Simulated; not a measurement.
# Li7Ba9F24: results and run times by method

The system is a supercell of composition Li7Ba9F24. A run at the HSE06 level (40 atoms, 1×1×1 shifted k mesh) needed 31 s, on one NVIDIA H100 GPU and 2 threads of an AMD EPYC 7R13 (Zen 3). Every run below took under a minute.

Cell: 40 atoms, edges of 7.917 Å, angles of 90°, 12.41 Å³ per atom. Single point with forces, populations and analysis of states, run with an electronic-structure code. Settings: plane waves to 420 eV with PAW; a 1×1×1 shifted k mesh; spin-polarised; symmetry off. HSE06 took 31 s on one NVIDIA H100 GPU and 2 threads of an AMD EPYC 7R13 (Zen 3). Result: gap 1.22 eV, largest force 0.211 eV/Å, net moment 1.00 μB.

Starting cell: 40 atoms, edges of 7.917 Å, angles of 90°, 12.41 Å³ per atom. Its atoms' positions may differ from those above. Relaxation of the atoms, run with an electronic-structure code. Further output: populations. Settings: plane waves to 420 eV with PAW; a 1×1×1 shifted k mesh; spin-polarised; symmetry off. PBEsol took 26 s on one NVIDIA H100 GPU and 2 threads of an AMD EPYC 7R13 (Zen 3). Result: gap 0.48 eV, net moment 1.00 μB.

The HSE06 run was launched with `dft run in.yaml --threads 2 --pin off --max-ram 20900MiB --runs-dir r --events-out ev --progress --plain --backend cuda --devices 0, --max-vram 18GiB`.

Each time is the wall time of a single run on a shared host, where other jobs can slow it. Other jobs may have used the GPU too. The times of the program are those of a development build of December 2026. With spin, its times can include a search for a lower state. Gaps lie between the cell's highest filled and lowest empty level on the k mesh. The 1×1×1 mesh is coarse, and a denser one would cost more. Results belong to these settings; their convergence is not shown here.
